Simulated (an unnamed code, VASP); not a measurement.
SrAl2SiN2O3 at 2 levels of theory: results, times and hardware

The system is a periodic cell of composition SrAl2SiN2O3. A run at the r²SCAN level (36 atoms, 5×3×2 k mesh) finished in 4.3 min in the unnamed code, on 1 thread of an Arm Neoverse V2.

Cell: 36 atoms, space group P2_12_12_1, edges of 4.980, 8.129 and 11.433 Å, angles of 90°, 12.85 Å³ per atom. Single points with forces, stress, populations and field gradients, computed with the unnamed code. Settings: a 5×3×2 k mesh; no spin polarisation. Hardware for each run: 1 thread of an Arm Neoverse V2.

Method  Basis        Gap (eV)  Pressure (GPa)  Largest force (eV/Å)  Wall time
PBE     PAW, 420 eV  3.72      0.0             0.058                 2.4 min
r²SCAN  PAW, 500 eV  4.27      −4.2            0.294                 4.3 min

No cost ratio is given, since the runs differ in settings.

The cell is the same as above. Single point with forces, stress and field gradients, computed with VASP 6.6.1. Settings: plane waves to 580 eV with PAW (Al, N, O, Si, Sr_sv); a 5×3×2 k mesh; no spin polarisation. r²SCAN result: gap 4.28 eV, pressure −4.2 GPa, largest force 0.320 eV/Å.

The r²SCAN (unnamed code) run was launched with:
    dft run input.yaml --threads 1 --pin off --max-ram 2560MiB --backend cpu --events-out ev --progress --plain --runs-dir out

Each time is the wall time of a single run on a host shared with other jobs, which makes it rough. The unnamed code was a development build of December 2026, and later builds may differ in speed. Gaps are read on the k mesh, which can miss the band edges. The results hold for the settings shown, and need not be converged.
